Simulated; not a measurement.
# The cost of calculations on C5H4ClFO

C5H4ClFO (SMILES C=CC=C(Cl)C(=O)F) has 12 atoms, and is taken here as neutral and with spin multiplicity 1. A run at the CCSD(T)/def2-SVP level (136 basis functions) needed 26 s, on 4 threads of an Arm Neoverse V1.

Neighbour distances include: C–Cl 1.73 Å, C–F 1.33 Å, C–O 1.19 Å, C–C 1.34 to 1.48 Å. Single points, run with an electronic-structure code. Each run used 4 threads of an Arm Neoverse V1.
- MP2 (def2-TZVPP, 315 functions; 12 frozen orbitals): 9.3 s; energy −827.04105 hartree, correlation energy −1.44639 hartree
- CCSD(T) (def2-SVP, 136 functions; 12 frozen orbitals): 26 s; energy −826.23895 hartree, correlation energy −1.23324 hartree

No cost ratio is given, since the runs differ in settings.

Another geometry was used too. Neighbour distances include: C–Cl 1.73 Å, C–F 1.36 Å, C–O 1.19 Å, C–C 1.33 to 1.46 Å. Single point, run with an electronic-structure code. Settings: def2-SVP (136 functions); no search from other starts. r²SCAN-D4 took 1.8 s on 4 threads of an Arm Neoverse V1. Result: energy −827.53503 hartree.

The CCSD(T)/def2-SVP run was launched with `dft run input.yaml --threads 4 --pin off --max-ram 7830MiB --events-out events.jsonl --progress --plain --runs-dir runs`.

Times are wall-clock times, each measured once on a shared host, where other jobs can slow it. The times of the program are those of a development build of December 2026. Unless noted, its times include a search for a lower state from other starts. Results belong to these settings; their convergence is not shown here.
